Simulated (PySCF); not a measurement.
# C7H14GeO at 2 levels of theory: results, times and hardware

C7H14GeO (SMILES [GeH3][O]C1CCCC12CC2) has 23 atoms, and is taken here as neutral and with spin multiplicity 1. An NMR calculation at the PBE0/pcSseg-1 level (247 basis functions) needed 48 s in PySCF, on 1 thread of an Arm Neoverse V2. Every run below took under five minutes.

Neighbour distances include: Ge–O 1.78 Å, C–O 1.41 Å, C–C 1.50 to 1.55 Å, Ge–H 1.54 Å. NMR calculations, computed with PySCF 2.14.0 (with in-house routines). Settings: pcSseg-1 (247 functions); density fitting. Each one ran with 1 thread of an Arm Neoverse V2.
- KT2: 66 s; mean C shielding 147.8 ppm, mean H shielding 28.90 ppm, HOMO–LUMO gap 5.70 eV
- PBE0 (also field gradients): 48 s; mean C shielding 150.1 ppm, mean H shielding 29.10 ppm, HOMO–LUMO gap 8.11 eV

No ratio is drawn from the two times, since the runs differ in settings.

Each time is the wall time of a single run on a shared host, where other jobs can slow it. The results hold for the settings shown, and need not be converged.
